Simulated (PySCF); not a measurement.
# What PBE0 and B3LYP cost for C6H9O2P

C6H9O2P (SMILES C#CP1(=O)CCOCC1) has 18 atoms, and is taken here as neutral and with spin multiplicity 1. An NMR calculation at the B3LYP/pcSseg-1 level (205 basis functions) took 29 s in PySCF, on 1 thread of an AMD EPYC 7R43 (Zen 3).

Neighbour distances include: P–O 1.49 Å, C–P 1.78 to 1.82 Å, C–O 1.40 Å, C–C 1.21 to 1.53 Å. NMR calculations, computed with PySCF 2.14.0 (with in-house routines). Settings: pcSseg-1 (205 functions); density fitting. Each one ran with 1 thread of an AMD EPYC 7R43 (Zen 3).

| Method | Mean C shielding (ppm) | Mean H shielding (ppm) | HOMO–LUMO gap (eV) | Wall time | Notes |
| --- | --- | --- | --- | --- | --- |
| B3LYP | 114.5 | 28.68 | 6.82 | 29 s |  |
| PBE0 | 120.0 | 28.37 | 7.42 | 33 s | continuum solvent, chloroform; also field gradients |

No ratio is drawn from the two times, since the runs differ in settings.

Each time is the wall time of a single run on a host shared with other jobs, which makes it rough. Results belong to these settings; their convergence is not shown here.
